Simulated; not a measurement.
# Timings for GaAl32C3H9O48: PBE, HSE06 and more

The system is a slab of composition GaAl32C3H9O48. A run at the HSE06-D3(BJ) level (93 atoms, 1×1×1 k mesh) took 5.9 min, on 8 threads of an AMD EPYC (Zen 3). Every run below took under ten minutes.

Cell: 93 atoms, edges of 9.518, 9.518 and 23.672 Å, angles of 90°, 90° and 120°. Single points, run with an electronic-structure code. Settings: a 1×1×1 k mesh; no spin polarisation.
- LDA (plane waves to 420 eV with PAW; also forces): 13 s on one NVIDIA H100 GPU and 4 threads of an AMD EPYC 7R13 (Zen 3); gap 0.54 eV, largest force 6.995 eV/Å
- PBE (plane waves to 420 eV with PAW; also forces): 7.1 s on one NVIDIA H100 GPU and 4 threads of an AMD EPYC 7R13 (Zen 3); gap 0.51 eV, largest force 6.435 eV/Å
- r²SCAN (plane waves to 500 eV with PAW; also forces): 16 s on one NVIDIA H100 GPU and 4 threads of an AMD EPYC 7R13 (Zen 3); gap 0.81 eV, largest force 7.240 eV/Å
- HSE06-D3(BJ) (plane waves to 420 eV with PAW): 5.9 min on 8 threads of an AMD EPYC (Zen 3); gap 1.42 eV
- HSE06-D3(BJ) (plane waves to 420 eV with PAW): 17 s on one NVIDIA H100 GPU and 4 threads of an AMD EPYC 7R13 (Zen 3); gap 1.42 eV

No ratio to PBE is drawn for r²SCAN, HSE06-D3(BJ) (CPU) or HSE06-D3(BJ) (GPU), since the runs differ in hardware or settings. The gap is 0.91 eV wider with HSE06-D3(BJ) (CPU) than with PBE. The forces show that the atoms are well away from equilibrium.

The HSE06-D3(BJ) (CPU) run was launched with `dft run input.yaml --threads 8 --pin off --max-ram 15360MiB --backend cpu --events-out ev --progress --plain --runs-dir out`.

Each time is the wall time of a single run on a shared host, where other jobs can slow it. Other jobs may have used the GPU too. The times of the program are those of a development build of December 2026. Gaps lie between the cell's highest filled and lowest empty level on the k mesh. The 1×1×1 mesh is coarse, and a denser one would cost more. The results hold for the settings shown, and need not be converged.
